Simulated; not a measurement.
# Timings for ScTi3Al12: PBEsol and r²SCAN

The system is a crystal of composition ScTi3Al12. A relaxation of cell and atoms at the r²SCAN level (16 atoms, 6×6×6 k mesh) needed 2.7 min, on 2 threads of an Intel Xeon at 2.5 GHz (Skylake/Cascade Lake). Every run below took under five minutes.

Starting cell: 16 atoms, space group Im-3m, edges of 6.908 Å, angles of 109.5°, 15.86 Å³ per atom. Relaxation of cell and atoms, run with an electronic-structure code. Settings: plane waves to 500 eV with PAW; a 6×6×6 k mesh; no spin polarisation. r²SCAN took 2.7 min on 2 threads of an Intel Xeon at 2.5 GHz (Skylake/Cascade Lake). Result: relaxed volume 15.84 Å³/atom, no gap.

Starting cell: 16 atoms, space group Im-3m, edges of 6.892 Å, angles of 109.5°, 15.75 Å³ per atom. Relaxation of cell and atoms, run with an electronic-structure code. Settings: plane waves to 420 eV with PAW; a 6×6×6 k mesh; no spin polarisation. PBEsol took 41 s on 2 threads of an Arm Neoverse V1. Result: relaxed volume 15.74 Å³/atom, no gap.

The r²SCAN run was launched with `dft run input.yaml --threads 2 --pin off --max-ram 5120MiB --backend cpu --events-out ev --progress --plain --runs-dir out`.

Times are wall-clock times, each measured once on a shared host, where other jobs can slow it. The program was a development build of December 2026, and later builds may differ in speed. The results hold for the settings shown, and need not be converged.
